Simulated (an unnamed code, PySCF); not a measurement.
# The cost of calculations on C6H6OS

C6H6OS (SMILES Oc1ccccc1S) has 14 atoms, and is taken here as neutral and with spin multiplicity 1. A run at the CCSD(T)/def2-SVP level (146 basis functions) needed 1.9 min in the unnamed code, on 2 threads of an Arm Neoverse N1.

Neighbour distances include: C–S 1.80 Å, C–O 1.35 Å, C–C 1.39 to 1.41 Å, S–H 1.36 Å. Single points, computed with the unnamed code. Hardware for each run: 2 threads of an Arm Neoverse N1.
- PBE0 (def2-SVPD, 218 functions; also forces): 23 s; energy −704.85260 hartree, HOMO–LUMO gap 5.90 eV, dipole 1.17 D
- MP2 (def2-TZVPP, 343 functions; 12 frozen orbitals): 40 s; energy −704.57875 hartree, correlation energy −1.35947 hartree
- CCSD(T) (def2-SVP, 146 functions; 12 frozen orbitals): 1.9 min; energy −703.93016 hartree, correlation energy −1.19114 hartree

No ratio to PBE0/def2-SVPD is drawn for MP2/def2-TZVPP or CCSD(T)/def2-SVP, since the runs differ in settings.

Another geometry was used too. Neighbour distances include: C–S 1.77 Å, C–O 1.37 Å, C–C 1.38 to 1.40 Å, S–H 1.33 Å. NMR calculations, run with PySCF 2.14.0 (with in-house routines). Settings: pcSseg-1 (173 functions); density fitting. Hardware for each run: 1 thread of an Arm Neoverse V1.
- KT2 (continuum solvent, acetonitrile): mean C shielding 63.7 ppm, mean H shielding 25.13 ppm, HOMO–LUMO gap 4.07 eV
- PBE0 (also field gradients): mean C shielding 55.3 ppm, mean H shielding 25.42 ppm, HOMO–LUMO gap 5.80 eV

Another geometry was used too. Neighbour distances include: C–S 1.78 Å, C–O 1.35 Å, C–C 1.38 to 1.40 Å, S–H 1.33 Å. Single point, run with the unnamed code. Settings: def2-SVP (146 functions); no search from other starts. r²SCAN-D4 took 6.0 s on 2 threads of an Arm Neoverse N1. Result: energy −705.11593 hartree, HOMO–LUMO gap 4.41 eV.

The CCSD(T)/def2-SVP run was launched with `dft run input.yaml --threads 2 --pin off --max-ram 5220MiB --events-out events.jsonl --progress --plain --runs-dir runs`.

Each time is the wall time of a single run on a host shared with other jobs, which makes it rough. The times of the unnamed code are those of a development build of December 2026. Unless noted, its times include a search for a lower state from other starts. Results belong to these settings; their convergence is not shown here.
